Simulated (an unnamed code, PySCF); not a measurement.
# How long does PBE0 take for C5H6N2Se?

C5H6N2Se (SMILES C=C(C)c1cn[se]n1) has 14 atoms, and is taken here as neutral and with spin multiplicity 1. A TDDFT calculation at the PBE0/def2-SVPD level (229 basis functions) finished in 38 s in PySCF, on 1 thread of an Intel Xeon 6975P-C (Granite Rapids).

Neighbour distances: N–Se 1.76 to 1.77 Å, C–N 1.30 to 1.32 Å, C–C 1.33 to 1.50 Å, C–H 1.08 to 1.09 Å. Single points, computed with the unnamed code. Hardware for each run: 4 threads of an Arm Neoverse V1.
- r²SCAN-D4 (def2-SVP, 160 functions; no search from other starts): energy −2704.46182 hartree
- HF (STO-3G, 59 functions): energy −2671.48339 hartree

Neighbour distances: N–Se 1.76 to 1.77 Å, C–N 1.30 to 1.32 Å, C–C 1.33 to 1.50 Å, C–H 1.08 to 1.09 Å. TDDFT calculation with polarisability and fields on a grid, run with PySCF 2.14.0 (with in-house routines). Settings: def2-SVPD (229 functions); density fitting. PBE0 (6 singlets and 2 triplets) took 38 s on 1 thread of an Intel Xeon 6975P-C (Granite Rapids). Result: lowest singlet excitation 4.56 eV, HOMO–LUMO gap 5.12 eV.

The r²SCAN-D4/def2-SVP run was launched with `dft run input.yaml --threads 4 --pin off --max-ram 7830MiB --events-out events.jsonl --progress --plain --runs-dir runs`.

Each time is the wall time of a single run on a shared host, where other jobs can slow it. Results belong to these settings; their convergence is not shown here.
